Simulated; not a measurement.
# What HF and r²SCAN cost for CH6FSi2

CH6FSi2 (SMILES F[SiH+]C[SiH3]) has 10 atoms, and is taken here with a charge of +1 and with spin multiplicity 1. A run at the r²SCAN-D4/def2-SVP level (94 basis functions) took 1.6 s, on 2 threads of an Arm Neoverse V2. Every run below took under ten seconds.

Neighbour distances: Si–F 1.58 Å, Si–C 1.83 to 2.02 Å, Si–H 1.44 to 1.46 Å, C–H 1.09 to 1.10 Å. Single points, run with an electronic-structure code. Each one ran with 2 threads of an Arm Neoverse V2.

| Method | Basis | Energy (hartree) | Wall time | Notes |
| --- | --- | --- | --- | --- |
| r²SCAN-D4 | def2-SVP (94 functions) | −719.86637 | 1.6 s | no search from other starts |
| HF | STO-3G (34 functions) | −709.96945 | 0.12 s |  |

No cost ratio is given, since the runs differ in settings.

The r²SCAN-D4/def2-SVP run was launched with `dft run input.yaml --threads 2 --pin off --max-ram 4350MiB --events-out events.jsonl --progress --plain --runs-dir runs`.

Times are wall-clock times, each measured once on a shared host, where other jobs can slow it. The program was a development build of December 2026, and later builds may differ in speed. Unless noted, its times include a search for a lower state from other starts. The results hold for the settings shown, and need not be converged.
